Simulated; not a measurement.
What HF and B3LYP cost for C5H8O

C5H8O has 14 atoms, and is taken here with a charge of +1 and with spin multiplicity 2. A run at the B3LYP/6-31G* level (106 basis functions) took 28 s, on 1 thread of an Arm Neoverse V1.

Neighbour distances: C–O 1.20 Å, C–C 1.52 to 1.53 Å, C–H 1.09 to 1.10 Å. Single points, run with an electronic-structure code. Settings: unrestricted. Each one ran with 1 thread of an Arm Neoverse V1.

Method  Basis                   Energy (hartree)  Wall time
HF      3-21G (70 functions)    −267.07271        2.5 s
B3LYP   6-31G* (106 functions)  −270.24154        28 s

No cost ratio is given, since the runs differ in settings.

The B3LYP/6-31G* run was launched with:
    dft run run.yaml --threads 1 --pin off --max-ram 3480MiB --events-out events.jsonl --progress --plain --runs-dir runs

Each time is the wall time of a single run on a shared host, where other jobs can slow it. The times of the program are those of a development build of December 2026. Unless noted, its times include a search for a lower state from other starts. The results hold for the settings shown, and need not be converged.
